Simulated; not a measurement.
# Na4H5: results and run times by method

Na4H5 has 9 atoms, and is taken here as neutral and with spin multiplicity 2. A run at the PBE0-D4/def2-TZVPD level (185 basis functions) needed 14 s, on 4 threads of an Intel Xeon at 2.5 GHz, building on an earlier run. Every run below took under a minute.

Neighbour distances: Na–Na 3.12 to 3.13 Å, Na–H 2.19 to 2.35 Å. Single points, computed with an electronic-structure code. Settings: def2-TZVPD (185 functions); unrestricted; no search from other starts; started from an earlier run. Each run used 4 threads of an Intel Xeon at 2.5 GHz.

| Method | Energy (hartree) | Wall time |
| --- | --- | --- |
| PBE-D4 | −651.59110 | 8.0 s |
| r²SCAN-D4 | −651.93749 | 16 s |
| PBE0-D4 | −651.63840 | 14 s |

No ratio to PBE-D4 is drawn for r²SCAN-D4 or PBE0-D4, because of a start from an earlier run.

The PBE0-D4 run was launched with `dft run in.yaml --threads 4 --pin off --events-out ev --progress --plain --max-ram 3916MiB`.

Each time is the wall time of a single run on a shared host, where other jobs can slow it. The program was a development build of December 2026, and later builds may differ in speed. The results hold for the settings shown, and need not be converged.
